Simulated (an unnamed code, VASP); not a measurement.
# Timings for MgSiSb2: r²SCAN

The system is a crystal of composition MgSiSb2. A relaxation of cell and atoms at the r²SCAN+rVV10 level (8 atoms, 12×12×2 k mesh) took 78 min in VASP, with 1 MPI rank on an Intel Xeon.

Starting cell: 8 atoms, space group P6_3/mmc, edges of 3.784, 3.784 and 15.203 Å, angles of 90°, 90° and 120°, 23.56 Å³ per atom. Relaxation of cell and atoms, run with VASP 6.6.1. Settings: plane waves to 660 eV with PAW (Mg, Sb, Si); a 12×12×2 k mesh; no spin polarisation. r²SCAN+rVV10 took 78 min with 1 MPI rank on an Intel Xeon. Result: relaxed volume 24.02 Å³/atom, no gap.

The time of r²SCAN+rVV10 includes a first relaxation with PBE, which took 13 min.

Starting cell: 8 atoms, space group P6_3/mmc, edges of 4.177, 4.177 and 16.416 Å, angles of 90°, 90° and 120°, 31.00 Å³ per atom. Relaxation of cell and atoms, computed with the unnamed code. Settings: plane waves to 420 eV with PAW; a 6×6×2 k mesh; no spin polarisation; PBEsol. Result: relaxed volume 23.56 Å³/atom, no gap.

Each step of the r²SCAN+rVV10 run was launched with `mpirun -np 1 vasp_std > vasp.out`.

Each time is the wall time of a single run on a host shared with other jobs, which makes it rough. The unnamed code was a development build of December 2026. The results hold for the settings shown, and need not be converged.
